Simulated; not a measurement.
# The cost of calculations on CrIn31O48

The system is a supercell of composition CrIn31O48 with a charge of +1 per cell. A run at the HSE06 level (80 atoms, 1×1×1 shifted k mesh) took 33 s, on one NVIDIA GB200 GPU and 8 threads of an Arm Neoverse V2. Every run below took under a minute.

Cell: 80 atoms, edges of 10.161 Å, angles of 90°, 13.12 Å³ per atom. Single point with forces, populations and analysis of states, run with an electronic-structure code. Settings: plane waves to 420 eV with PAW; a 1×1×1 shifted k mesh; no spin polarisation; symmetry off. HSE06 took 33 s on one NVIDIA GB200 GPU and 8 threads of an Arm Neoverse V2. Result: gap 2.73 eV, largest force 0.345 eV/Å.

Starting cell: 80 atoms, edges of 10.161 Å, angles of 90°, 13.12 Å³ per atom. Its atoms' positions may differ from those above. Relaxation of the atoms, computed with an electronic-structure code. Further output: populations. Settings: plane waves to 420 eV with PAW; a 1×1×1 shifted k mesh; spin-polarised; symmetry off. PBEsol took 12 s on one NVIDIA GB200 GPU and 8 threads of an Arm Neoverse V2. Result: gap 0.65 eV, net moment 2.00 μB.

The HSE06 run was launched with `dft run in.yaml --threads 8 --pin off --max-ram 118750MiB --runs-dir r --events-out ev --progress --plain --backend cuda --devices 0, --max-vram 170GiB`.

Each time is the wall time of a single run on a host shared with other jobs, which makes it rough. Other jobs may have used the GPU too. The times of the program are those of a development build of December 2026. With spin, its times can include a search for a lower state. Gaps lie between the cell's highest filled and lowest empty level on the k mesh. The results hold for the settings shown, and need not be converged.
